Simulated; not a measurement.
# C3H5B at 2 levels of theory: results, times and hardware

C3H5B has 9 atoms, and is taken here as neutral and with spin multiplicity 1. A geometry optimisation at the PBE0-D4/6-31G level (46 basis functions) needed 21 s, on 1 thread of an Arm Neoverse V1. Every run below took under a minute.

Neighbour distances at the start: C–C 1.21 to 1.44 Å, B–C 1.49 Å, C–H 1.09 Å, B–H 1.17 Å. Geometry optimisation, computed with an electronic-structure code. Settings: 6-31G (46 functions). PBE0-D4 took 21 s on 1 thread of an Arm Neoverse V1. Result: energy −141.88834 hartree, dipole 2.34 D.

Neighbour distances at the start: C–C 1.33 to 1.45 Å, B–C 1.38 Å, C–H 1.06 to 1.10 Å, B–H 1.17 Å. Geometry optimisation, run with an electronic-structure code. Settings: def2-SVP (81 functions). PBE-D4 took 26 s on 2 threads of an Intel Xeon Platinum 8259CL (Cascade Lake). Result: energy −141.81393 hartree, dipole 1.65 D.

The PBE0-D4/6-31G run was launched with `dft run input.yaml --threads 1 --pin off --max-ram 2048MiB --backend cpu --events-out ev --progress --plain --runs-dir out`.

Each time is the wall time of a single run on a shared host, where other jobs can slow it. The program was a development build of December 2026, and later builds may differ in speed. Unless noted, its times include a search for a lower state from other starts. Results belong to these settings; their convergence is not shown here.
